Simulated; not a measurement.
What LDA and CCSD(T) cost for C12H12O2Zr

C12H12O2Zr (SMILES [OH][Zr]([OH])([c]1ccccc1)[c]1ccccc1) has 27 atoms, and is taken here as neutral and with spin multiplicity 1. A run at the CCSD(T)/def2-TZVPP level (658 basis functions) took 3.8 min, on one NVIDIA H100 GPU and 10 threads of an AMD EPYC 7R13 (Zen 3). Every run below took under five minutes.

Neighbour distances include: Zr–O 1.92 Å, Zr–C 2.22 Å, C–C 1.39 to 1.40 Å, O–H 0.95 Å. Single points, computed with an electronic-structure code. Settings: core potential. Each one ran with one NVIDIA H100 GPU and 10 threads of an AMD EPYC 7R13 (Zen 3).

Method      Basis                        Energy (hartree)  Correlation energy (hartree)  HOMO–LUMO gap (eV)  Dipole (D)  Wall time  Notes
LDA         def2-TZVPP (658 functions)   −656.91914        –                             3.45                –           2.5 s
revPBE-D4   def2-TZVPP (658 functions)   −662.32933        –                             3.63                –           2.7 s
B97M-V      def2-TZVPP (658 functions)   −662.37685        –                             4.07                –           4.1 s
r²SCAN-D4   def2-TZVPP (658 functions)   −662.06776        –                             3.98                1.99        3.6 s      also forces
HSE06-D4    def2-TZVPP (658 functions)   −661.63168        –                             4.78                –           2.9 s
PBE0-D4     def2-TZVPP (658 functions)   −661.66745        –                             5.53                –           2.8 s
r²SCANh-D4  def2-TZVPP (658 functions)   −662.01987        –                             4.72                –           3.0 s
B2PLYP      def2-TZVPP (658 functions)   −661.78843        –                             –                   –           4.4 s      14 frozen orbitals
MP2         def2-QZVPP (1239 functions)  −660.99220        −2.92789                      –                   –           9.5 s      14 frozen orbitals
RPA@PBE     def2-TZVPP (658 functions)   −662.09921        −4.22108                      –                   –           5.5 s      14 frozen orbitals
CCSD(T)     def2-TZVPP (658 functions)   −660.92680        −2.89227                      –                   –           3.8 min    14 frozen orbitals

No ratio to LDA/def2-TZVPP is drawn for the higher levels, because of different settings or a GPU on a shared host.

The CCSD(T)/def2-TZVPP run was launched with:
    dft run in.yaml --threads 10 --pin off --events-out ev --progress --plain --max-ram 110592MiB --backend cuda --devices 0, --max-vram 75GiB

Each time is the wall time of a single run on a host shared with other jobs, which makes it rough. The program was a development build of December 2026, and later builds may differ in speed. Unless noted, its times include a search for a lower state from other starts. The results hold for the settings shown, and need not be converged.
